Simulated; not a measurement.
CBF2: results and run times by method

CBF2 has 4 atoms, and is taken here as neutral and with spin multiplicity 2. A run at the CCSD(T)/def2-SVP level (56 basis functions) needed 8.7 s, on 1 thread of an Arm Neoverse V2. Every run below took under a minute.

Neighbour distances: B–F 1.32 Å, B–C 1.57 Å. Single points, run with an electronic-structure code. Settings: def2-SVP (56 functions); unrestricted. Each run used 1 thread of an Arm Neoverse V2.

Method   Energy (hartree)  Correlation energy (hartree)  Wall time  Notes
PBE      −262.06906        –                             4.5 s
SVWN5    −260.44200        –                             2.3 s
r²SCAN   −262.22739        –                             15 s
HF       −261.18635        –                             1.9 s
B3LYP    −262.35465        –                             6.9 s
PBE0-D4  −262.07943        –                             6.9 s
ωB97M-V  −262.27970        –                             16 s
B2PLYP   −262.13812        –                             8.7 s      4 frozen orbitals
MP2      −261.68664        −0.50028                      2.0 s      4 frozen orbitals
RPA@PBE  −261.93786        −0.79354                      7.5 s      4 frozen orbitals
CCSD(T)  −261.72540        −0.53904                      8.7 s      4 frozen orbitals

No ratio to PBE is drawn for the higher levels, because of different settings or searches for a lower state. ⟨S²⟩ of the unrestricted determinant reaches 1.32, against 0.75 for a pure spin state. MP2 gives 93 % of the correlation energy of CCSD(T).

The CCSD(T) run was launched with:
    dft run molecule.yaml --threads 1 --pin off --max-ram 3480MiB --events-out events.jsonl --progress --plain --runs-dir runs

Each time is the wall time of a single run on a shared host, where other jobs can slow it. The times of the program are those of a development build of December 2026. Unless noted, its times include a search for a lower state from other starts. The results hold for the settings shown, and need not be converged.
